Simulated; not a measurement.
# Zn4Br8: results and run times by method

Zn4Br8 has 12 atoms, and is taken here with a charge of −1 and with spin multiplicity 2. A run at the B3LYP-D4/def2-TZVP level (576 basis functions) finished in 13 s, on one NVIDIA H100 GPU and 2 threads of an AMD EPYC 7R13 (Zen 3), building on an earlier run. Every run below took under a minute.

Neighbour distances: Zn–Br 2.30 to 2.79 Å, Zn–Zn 3.03 Å. Single points, run with an electronic-structure code. Settings: def2-TZVP (576 functions); unrestricted; no search from other starts; density fitting; started from an earlier run. Each one ran with one NVIDIA H100 GPU and 2 threads of an AMD EPYC 7R13 (Zen 3).
- PBE-D4 (also forces): 14 s; energy −27707.35798 hartree
- r²SCAN-D4: 12 s; energy −27711.35741 hartree
- B3LYP-D4: 13 s; energy −27711.95796 hartree
- PBE0-D4: 12 s; energy −27708.16384 hartree

No ratio to PBE-D4 is drawn for r²SCAN-D4, B3LYP-D4 or PBE0-D4, since the runs differ in settings.

The B3LYP-D4 run was launched with `dft run in.yaml --threads 2 --pin off --events-out ev --progress --plain --max-ram 32768MiB --backend cuda --devices 0, --max-vram 18GiB`.

Each time is the wall time of a single run on a host shared with other jobs, which makes it rough. Other jobs may have used the GPU too. The times of the program are those of a development build of December 2026. Results belong to these settings; their convergence is not shown here.
